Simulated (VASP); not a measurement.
H3SI at 2 levels of theory: results, times and hardware

The system is a crystal of composition H3SI. A run at the HSE06 level (5 atoms, 3×3×3 k mesh) finished in 3.1 min in VASP, with 1 MPI rank on an AMD EPYC 7R13 (Zen 3). Every run below took under five minutes.

Cell: 5 atoms, space group R3, edges of 4.271 Å, angles of 90°, 15.58 Å³ per atom. Single points with forces and stress, computed with VASP 6.6.1. Settings: plane waves to 520 eV with PAW (H, I, S); no spin polarisation.

Method  k mesh  Gap (eV)  Pressure (GPa)  Largest force (eV/Å)  Wall time  Hardware                                         Notes
PBE     6×6×6   none      −9.8            0.757                 32 s       1 MPI rank, Intel Xeon Platinum 8175M (Skylake)  also fields on a grid
HSE06   3×3×3   0.24      −11.7           1.210                 3.1 min    1 MPI rank, AMD EPYC 7R13 (Zen 3)                PRECFOCK = Fast

No cost ratio is given, since the runs differ in hardware and settings. The forces show that the atoms are well away from equilibrium. The time of HSE06 includes a first step with PBE, which took 9.6 s.

Each step of the HSE06 run was launched with:
    mpirun -np 1 vasp_std > vasp.out

Each time is the wall time of a single run on a shared host, where other jobs can slow it. Gaps are read on the k mesh, which can miss the band edges. The results hold for the settings shown, and need not be converged.
